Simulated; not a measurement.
# CHAlCaFO: results and run times by method

CHAlCaFO has 6 atoms, and is taken here with a charge of −1 and with spin multiplicity 1. A run at the CCSD(T)/def2-SVPD level (125 basis functions) took 53 s, on 2 threads of an Arm Neoverse V1.

Neighbour distances include: Ca–Al 2.71 Å, Ca–O 2.09 Å, Ca–C 2.29 Å, Al–F 1.72 Å. Single points, computed with an electronic-structure code. Each one ran with 2 threads of an Arm Neoverse V1.

| Method | Basis | Energy (hartree) | Correlation energy (hartree) | HOMO–LUMO gap (eV) | Wall time | Notes |
| --- | --- | --- | --- | --- | --- | --- |
| PBE0 | def2-TZVPD (205 functions) | −1133.49766 | – | 1.31 | 12 s | also forces |
| MP2 | def2-TZVPPD (218 functions) | −1132.58402 | −0.99467 | – | 22 s | 13 frozen orbitals |
| CCSD(T) | def2-SVPD (125 functions) | −1131.99919 | −0.82566 | – | 53 s | 13 frozen orbitals |

No ratio to PBE0/def2-TZVPD is drawn for MP2/def2-TZVPPD or CCSD(T)/def2-SVPD, since the runs differ in settings. The highest filled level lies above zero in at least one run, where the extra charge is then held only by the finite basis.

Another geometry was used too. Neighbour distances include: Ca–Al 2.74 Å, Ca–O 2.01 Å, Ca–C 2.42 Å, Al–F 1.74 Å. Single point, run with an electronic-structure code. Settings: def2-SVPD (125 functions); no search from other starts. r²SCAN-D4 took 3.3 s on 2 threads of an Arm Neoverse V1. Result: energy −1133.42865 hartree.

The CCSD(T)/def2-SVPD run was launched with `dft run input.yaml --threads 2 --pin off --max-ram 4350MiB --events-out events.jsonl --progress --plain --runs-dir runs`.

Times are wall-clock times, each measured once on a shared host, where other jobs can slow it. The program was a development build of December 2026, and later builds may differ in speed. Unless noted, its times include a search for a lower state from other starts. Results belong to these settings; their convergence is not shown here.
